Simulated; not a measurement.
# Timings for C3H8BF: ωB97 and ωB97X

C3H8BF has 13 atoms, and is taken here with a charge of +1 and with spin multiplicity 2. A run at the ωB97X/def2-mTZVPP level (140 basis functions) needed 14 s, on 4 threads of an Arm Neoverse V2. Every run below took under a minute.

Neighbour distances include: C–F 1.39 Å, C–C 1.52 Å, B–C 1.55 to 1.56 Å, C–H 1.09 to 1.10 Å. Single points, run with an electronic-structure code. Settings: unrestricted. Each one ran with 4 threads of an Arm Neoverse V2.

| Method | Basis | Energy (hartree) | Wall time | Notes |
| --- | --- | --- | --- | --- |
| ωB97 | cc-pVDZ (110 functions) | −243.37141 | 15 s | also forces |
| ωB97X | def2-mTZVPP (140 functions) | −243.43556 | 14 s | density fitting |

No ratio is drawn from the two times, since the runs differ in settings.

The ωB97X/def2-mTZVPP run was launched with `dft run in.yaml --threads 4 --pin off --events-out ev --progress --plain --max-ram 10444MiB`.

Each time is the wall time of a single run on a shared host, where other jobs can slow it. The program was a development build of December 2026, and later builds may differ in speed. Unless noted, its times include a search for a lower state from other starts. The results hold for the settings shown, and need not be converged.
